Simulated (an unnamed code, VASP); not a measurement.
# The cost of calculations on CuSi16

The system is a supercell of composition CuSi16 with a charge of +1 per cell. A relaxation of the atoms at the r²SCAN-D3(BJ) level (17 atoms, 2×2×2 k mesh) finished in 94 s in the unnamed code, on 2 threads of an Intel Xeon 6975P-C (Granite Rapids).

Starting cell: 17 atoms, edges of 7.679 Å, angles of 60°, 18.84 Å³ per atom. Relaxation of the atoms, computed with the unnamed code. Further output: fields on a grid. Settings: plane waves to 500 eV with PAW (an earlier set); a 2×2×2 k mesh; no spin polarisation. r²SCAN-D3(BJ) took 94 s on 2 threads of an Intel Xeon 6975P-C (Granite Rapids). Result: gap 0.35 eV.

Starting cell: 17 atoms, edges of 7.679 Å, angles of 60°, 18.84 Å³ per atom. Its atoms' positions may differ from those above. Relaxation of the atoms, run with VASP 6.6.1. Settings: plane waves to 520 eV with PAW (Cu, Si); a 2×2×2 k mesh; no spin polarisation; PBE. Result: no gap.

The r²SCAN-D3(BJ) run was launched with `dft run input.yaml --threads 2 --pin off --max-ram 5120MiB --backend cpu --events-out ev --progress --plain --runs-dir out`.

Each time is the wall time of a single run on a host shared with other jobs, which makes it rough. The times of the unnamed code are those of a development build of December 2026. Gaps lie between the cell's highest filled and lowest empty level on the k mesh. The 2×2×2 mesh is coarse, and a denser one would cost more. Results belong to these settings; their convergence is not shown here.
